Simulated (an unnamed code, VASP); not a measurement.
# The cost of calculations on Pt2HgN2

The system is a crystal of composition Pt2HgN2. A relaxation of cell and atoms at the r²SCAN+rVV10 level (5 atoms, 8×8×8 k mesh) needed 67 s in the unnamed code, on 2 threads of an Arm Neoverse V2.

Starting cell: 5 atoms, space group I4/mmm, edges of 5.552 Å, angles of 135.8°, 135.8° and 64.3°, 16.40 Å³ per atom. Relaxation of cell and atoms, computed with the unnamed code. Further output: fields on a grid. Settings: plane waves to 500 eV with PAW; an 8×8×8 k mesh; no spin polarisation. r²SCAN+rVV10 took 67 s on 2 threads of an Arm Neoverse V2. Result: relaxed volume 16.50 Å³/atom, no gap.

The cell is the same as at the start above. Single point with forces and stress, computed with VASP 6.6.1. Settings: plane waves to 600 eV with PAW (Hg, N, Pt); an 8×8×8 k mesh; no spin polarisation; PBEsol. Result: no gap, pressure 0.7 GPa, largest force 0.182 eV/Å.

The r²SCAN+rVV10 run was launched with `dft run input.yaml --threads 2 --pin off --max-ram 2211MiB --backend cpu --events-out ev --progress --plain --runs-dir out`.

Each time is the wall time of a single run on a shared host, where other jobs can slow it. The times of the unnamed code are those of a development build of December 2026. The results hold for the settings shown, and need not be converged.
